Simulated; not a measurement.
# The cost of calculations on GeH2S2F2

GeH2S2F2 has 7 atoms, and is taken here with a charge of +1 and with spin multiplicity 2. A run at the B3LYP/6-31G* level (107 basis functions) took 39 s, on 1 thread of an Intel Xeon Platinum 8488C (Sapphire Rapids).

Neighbour distances: Ge–S 2.18 to 2.19 Å, Ge–F 1.72 Å, S–H 1.34 to 1.35 Å. Single points, run with an electronic-structure code. Settings: unrestricted. Hardware for each run: 1 thread of an Intel Xeon Platinum 8488C (Sapphire Rapids).

| Method | Basis | Energy (hartree) | Wall time |
| --- | --- | --- | --- |
| HF | STO-3G (48 functions) | −3035.18364 | 3.9 s |
| B3LYP | 6-31G* (107 functions) | −3073.77511 | 39 s |

No ratio is drawn from the two times, since the runs differ in settings.

The B3LYP/6-31G* run was launched with `dft run job.yaml --threads 1 --pin off --max-ram 2610MiB --events-out events.jsonl --progress --plain --runs-dir runs`.

Times are wall-clock times, each measured once on a shared host, where other jobs can slow it. The program was a development build of December 2026, and later builds may differ in speed. Unless noted, its times include a search for a lower state from other starts. Results belong to these settings; their convergence is not shown here.
